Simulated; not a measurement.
# The cost of calculations on Zn2S2

Zn2S2 has 4 atoms, and is taken here with a charge of −1 and with spin multiplicity 2. A run at the CCSD(T)/def2-SVPD level (122 basis functions) needed 24 s, on 4 threads of an Arm Neoverse N1, building on an earlier run. Every run below took under a minute.

Neighbour distances: Zn–Zn 2.63 Å, Zn–S 2.27 to 2.28 Å. Single points, run with an electronic-structure code. Settings: unrestricted; no search from other starts. Each run used 4 threads of an Arm Neoverse N1.

| Method | Basis | Energy (hartree) | Correlation energy (hartree) | Wall time | Notes |
| --- | --- | --- | --- | --- | --- |
| PBE-D4 | def2-TZVPD (194 functions) | −4354.49013 | – | 8.0 s | started from an earlier run |
| r²SCAN-D4 | def2-TZVPD (194 functions) | −4355.27848 | – | 22 s | started from an earlier run; also forces |
| HF | def2-TZVPD (194 functions) | −4350.81373 | – | 10 s | started from an earlier run |
| B3LYP-D4 | 6-31G (80 functions) | −4354.71820 | – | 4.0 s |  |
| CAM-B3LYP-D4 | def2-TZVPD (194 functions) | −4355.58960 | – | 15 s | started from an earlier run |
| PBE0-D4 | def2-TZVPD (194 functions) | −4354.58199 | – | 14 s | started from an earlier run |
| MP2 | def2-TZVPD (194 functions) | −4352.00058 | −1.18686 | 11 s | 28 frozen orbitals; started from an earlier run |
| RPA@PBE | def2-TZVPD (194 functions) | −4352.33076 | −1.62678 | 13 s | 28 frozen orbitals; started from an earlier run |
| CCSD(T) | def2-SVPD (122 functions) | −4350.97940 | −0.90083 | 24 s | 28 frozen orbitals; started from an earlier run |

No ratio to PBE-D4/def2-TZVPD is drawn for the higher levels, because of different settings or a start from an earlier run. The highest filled level lies above zero in at least one run, where the extra charge is then held only by the finite basis.

The CCSD(T)/def2-SVPD run was launched with `dft run in.yaml --threads 4 --pin off --events-out ev --progress --plain --max-ram 4787MiB`.

Each time is the wall time of a single run on a shared host, where other jobs can slow it. The program was a development build of December 2026, and later builds may differ in speed. The results hold for the settings shown, and need not be converged.
